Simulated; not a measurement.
What LDA and CCSD(T) cost for CH5FO2Sn

CH5FO2Sn (SMILES [CH3][Sn]([OH])([OH])[F]) has 10 atoms, and is taken here as neutral and with spin multiplicity 1. A run at the CCSD(T)/def2-TZVPP level (244 basis functions) finished in 5.5 min, on 4 threads of an Arm Neoverse V1. Every run below took under ten minutes.

Neighbour distances include: Sn–F 1.92 Å, Sn–O 1.94 to 1.95 Å, Sn–C 2.11 Å, O–H 0.96 Å. Single points, computed with an electronic-structure code. Settings: core potential. Each one ran with 4 threads of an Arm Neoverse V1.

Method     Basis                       Energy (hartree)  Correlation energy (hartree)  HOMO–LUMO gap (eV)  Dipole (D)  Wall time  Notes
LDA        def2-TZVPP (244 functions)  −503.48722        –                             5.04                –           1.3 s
revPBE-D4  def2-TZVPP (244 functions)  −505.88954        –                             5.17                –           2.1 s
B97M-V     def2-TZVPP (244 functions)  −505.84261        –                             5.79                –           9.0 s
r²SCAN-D4  def2-TZVPP (244 functions)  −505.86880        –                             5.83                1.62        4.7 s      also forces
BHLYP-D4   def2-TZVPP (244 functions)  −505.72080        –                             10.20               –           3.3 s
HSE06-D4   def2-TZVPP (244 functions)  −505.61172        –                             7.00                –           3.3 s
PBE0-D4    def2-TZVPP (244 functions)  −505.62692        –                             7.78                –           3.1 s
PBE-QIDH   def2-TZVPP (244 functions)  −505.39303        –                             –                   –           7.0 s      8 frozen orbitals
MP2        def2-QZVPP (460 functions)  −505.05560        −1.53184                      –                   –           30 s       8 frozen orbitals
RPA@PBE    def2-TZVPP (244 functions)  −505.29110        −1.86021                      –                   –           9.0 s      8 frozen orbitals
CCSD(T)    def2-TZVPP (244 functions)  −504.79545        −1.28932                      –                   –           5.5 min    8 frozen orbitals

On like hardware and at like settings, PBE-QIDH/def2-TZVPP took about 5.4 times as long as LDA/def2-TZVPP, RPA@PBE/def2-TZVPP about 6.9 times and CCSD(T)/def2-TZVPP about 250 times. No ratio to LDA/def2-TZVPP is drawn for r²SCAN-D4/def2-TZVPP or MP2/def2-QZVPP, since the runs differ in settings.

The CCSD(T)/def2-TZVPP run was launched with:
    dft run in.yaml --threads 4 --pin off --events-out ev --progress --plain --max-ram 10444MiB

Each time is the wall time of a single run on a shared host, where other jobs can slow it. The times of the program are those of a development build of December 2026. Unless noted, its times include a search for a lower state from other starts. The results hold for the settings shown, and need not be converged.
